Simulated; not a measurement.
# The cost of calculations on SnSiNHCl

SnSiNHCl (SMILES [Si]=[N][SnH][Cl]) has 5 atoms, and is taken here as neutral and with spin multiplicity 2. A run at the r²SCAN-D4/def2-SVP level (81 basis functions) needed 5.1 s, on 1 thread of an Intel Xeon at 2.7 GHz.

Neighbour distances: Sn–Cl 2.41 Å, Sn–N 2.10 Å, Si–N 1.59 Å, Sn–H 2.11 Å. Single points, run with an electronic-structure code. Settings: unrestricted. Each one ran with 1 thread of an Intel Xeon at 2.7 GHz.

| Method | Basis | Energy (hartree) | Wall time | Notes |
| --- | --- | --- | --- | --- |
| r²SCAN-D4 | def2-SVP (81 functions) | −1019.04581 | 5.1 s | no search from other starts; core potential |
| HF | STO-3G (51 functions) | −6757.77642 | 7.8 s |  |

No ratio is drawn from the two times, since the runs differ in settings. ⟨S²⟩ of the unrestricted determinant reaches 1.10, against 0.75 for a pure spin state.

The r²SCAN-D4/def2-SVP run was launched with `dft run input.yaml --threads 1 --pin off --max-ram 2610MiB --events-out events.jsonl --progress --plain --runs-dir runs`.

Times are wall-clock times, each measured once on a host shared with other jobs, which makes it rough. The times of the program are those of a development build of December 2026. Unless noted, its times include a search for a lower state from other starts. The results hold for the settings shown, and need not be converged.
